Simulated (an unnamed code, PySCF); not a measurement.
# C5H7NO2: results and run times by method

C5H7NO2 (SMILES C=CC(=O)CC(N)=O) has 15 atoms, and is taken here as neutral and with spin multiplicity 1. A run at the CCSD(T)/def2-SVP level (147 basis functions) finished in 2.4 min in the unnamed code, on 2 threads of an Intel Xeon at 2.5 GHz (Skylake/Cascade Lake).

Neighbour distances include: C–O 1.22 Å, C–N 1.36 Å, C–C 1.34 to 1.54 Å, N–H 1.01 to 1.02 Å. Single points, run with the unnamed code. Hardware for each run: 2 threads of an Intel Xeon at 2.5 GHz (Skylake/Cascade Lake).

| Method | Basis | Energy (hartree) | Correlation energy (hartree) | Wall time | Notes |
| --- | --- | --- | --- | --- | --- |
| MP2 | def2-TZVPP (346 functions) | −399.21158 | −1.46271 | 46 s | 8 frozen orbitals |
| CCSD(T) | def2-SVP (147 functions) | −398.56782 | −1.27895 | 2.4 min | 8 frozen orbitals |

No cost ratio is given, since the runs differ in settings.

Another geometry was used too. Neighbour distances include: C–O 1.21 to 1.22 Å, C–N 1.35 Å, C–C 1.33 to 1.54 Å, N–H 1.01 Å. TDDFT calculation with polarisability, computed with PySCF 2.14.0 (with in-house routines). Settings: def2-SVPD (222 functions); density fitting; PBE0 (6 singlets and 2 triplets). Result: lowest singlet excitation 3.69 eV, HOMO–LUMO gap 5.19 eV.

Neighbour distances include: C–O 1.21 to 1.22 Å, C–N 1.35 Å, C–C 1.33 to 1.54 Å, N–H 1.01 Å. Single point, run with the unnamed code. Settings: def2-SVP (147 functions); no search from other starts. r²SCAN-D4 took 7.8 s on 2 threads of an Intel Xeon at 2.5 GHz (Skylake/Cascade Lake). Result: energy −399.42592 hartree, HOMO–LUMO gap 3.07 eV.

The CCSD(T)/def2-SVP run was launched with `dft run input.yaml --threads 2 --pin off --max-ram 5220MiB --events-out events.jsonl --progress --plain --runs-dir runs`.

Times are wall-clock times, each measured once on a host shared with other jobs, which makes it rough. The unnamed code was a development build of December 2026, and later builds may differ in speed. Unless noted, its times include a search for a lower state from other starts. Results belong to these settings; their convergence is not shown here.
